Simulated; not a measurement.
# The cost of calculations on C4H6BNO

C4H6BNO (SMILES NC1=CBC(O)=C1) has 13 atoms, and is taken here as neutral and with spin multiplicity 1. A run at the r²SCAN-D4/def2-SVP level (128 basis functions) took 1.3 s, on 2 threads of an Intel Xeon 6975P-C (Granite Rapids). Every run below took under ten seconds.

Neighbour distances include: C–O 1.35 Å, C–N 1.35 Å, C–C 1.34 to 1.47 Å, B–C 1.50 to 1.62 Å. Single points, run with an electronic-structure code. Each run used 2 threads of an Intel Xeon 6975P-C (Granite Rapids).

| Method | Basis | Energy (hartree) | HOMO–LUMO gap (eV) | Wall time | Notes |
| --- | --- | --- | --- | --- | --- |
| r²SCAN-D4 | def2-SVP (128 functions) | −310.41499 | 2.00 | 1.3 s | no search from other starts |
| HF | STO-3G (41 functions) | −304.98980 | – | 0.18 s |  |

No ratio is drawn from the two times, since the runs differ in settings.

The r²SCAN-D4/def2-SVP run was launched with `dft run input.yaml --threads 2 --pin off --max-ram 5220MiB --events-out events.jsonl --progress --plain --runs-dir runs`.

Times are wall-clock times, each measured once on a host shared with other jobs, which makes it rough. The program was a development build of December 2026, and later builds may differ in speed. Unless noted, its times include a search for a lower state from other starts. Results belong to these settings; their convergence is not shown here.
